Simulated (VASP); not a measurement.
# The cost of calculations on Sr3W

The system is a crystal of composition Sr3W. A run at the r²SCAN level (4 atoms, 10×10×10 k mesh) needed 33 min in VASP, with 1 MPI rank on an AMD EPYC (Zen 5).

Cell: 4 atoms, space group Fm-3m, edges of 5.778 Å, angles of 60°, 34.09 Å³ per atom. Single points, run with VASP 6.6.1. Settings: a 10×10×10 k mesh. Hardware for each run: 1 MPI rank on an AMD EPYC (Zen 5).

| Method | Basis | Gap (eV) | Pressure (GPa) | Net moment (μB) | Wall time | Notes |
| --- | --- | --- | --- | --- | --- | --- |
| PBE | PAW (Sr_sv, W_sv), 500 eV | none | 0.1 | – | 2.6 min | no spin polarisation; also fields on a grid |
| r²SCAN | PAW (Sr_sv, W_sv), 550 eV | none | 1.8 | 3.33 | 33 min | spin-polarised; also populations |

No ratio is drawn from the two times, since the runs differ in settings. The time of r²SCAN includes a first step with PBE, which took 7.7 min.

Each step of the r²SCAN run was launched with `mpirun -np 1 vasp_std > vasp.out`.

Each time is the wall time of a single run on a host shared with other jobs, which makes it rough. The results hold for the settings shown, and need not be converged.
